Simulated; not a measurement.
# Timings for CH4ClMgN: PBE, CCSD(T) and more

CH4ClMgN has 8 atoms, and is taken here as neutral and with spin multiplicity 1. A run at the CCSD(T)/def2-TZVPP level (192 basis functions) took 35 s, on 4 threads of a virtual AMD Turin. Every run below took under a minute.

Neighbour distances include: Mg–Cl 2.18 Å, Mg–N 1.88 Å, C–N 1.45 Å, N–H 1.01 Å. The geometry need not be a minimum. Single points, computed with an electronic-structure code. Each one ran with 4 threads of a virtual AMD Turin.

| Method | Basis | Energy (hartree) | Correlation energy (hartree) | HOMO–LUMO gap (eV) | Wall time | Notes |
| --- | --- | --- | --- | --- | --- | --- |
| BLYP-D4 | def2-TZVPP (192 functions) | −755.65041 | – | – | 0.96 s |  |
| PBE-D4 | def2-TZVPP (192 functions) | −755.24387 | – | – | 0.95 s |  |
| B97M-V | def2-TZVPP (192 functions) | −755.50485 | – | – | 3.3 s |  |
| r²SCAN-D4 | def2-TZVPP (192 functions) | −755.56679 | – | – | 1.7 s |  |
| B3LYP-D4 | def2-TZVPP (192 functions) | −755.72824 | – | – | 1.3 s |  |
| PBE0-D4 | def2-TZVPP (192 functions) | −755.31024 | – | 4.83 | 1.5 s |  |
| ωB97M-V | def2-TZVPP (192 functions) | −755.59911 | – | – | 2.9 s |  |
| B2PLYP | def2-TZVPP (192 functions) | −755.40404 | – | – | 2.5 s | 8 frozen orbitals |
| MP2 | def2-QZVPP (367 functions) | −754.78472 | −0.86519 | – | 7.5 s | 8 frozen orbitals |
| RPA@PBE | def2-TZVPP (192 functions) | −755.10379 | −1.24811 | – | 2.3 s | 8 frozen orbitals |
| CCSD(T) | def2-TZVPP (192 functions) | −754.73704 | −0.84454 | – | 35 s | 8 frozen orbitals |

At the same numerical settings on the same kind of machine, B2PLYP/def2-TZVPP took about 0.76 times as long as B97M-V/def2-TZVPP, RPA@PBE/def2-TZVPP about 0.68 times and CCSD(T)/def2-TZVPP about 11 times. A ratio under one can come from fewer iterations or a quieter host. No ratio to B97M-V/def2-TZVPP is drawn for MP2/def2-QZVPP, since the runs differ in settings.

The CCSD(T)/def2-TZVPP run was launched with `dft run in.yaml --threads 4 --pin off --events-out ev --progress --plain --max-ram 9574MiB`.

Times are wall-clock times, each measured once on a shared host, where other jobs can slow it. The program was a development build of December 2026, and later builds may differ in speed. Unless noted, its times include a search for a lower state from other starts. The results hold for the settings shown, and need not be converged.
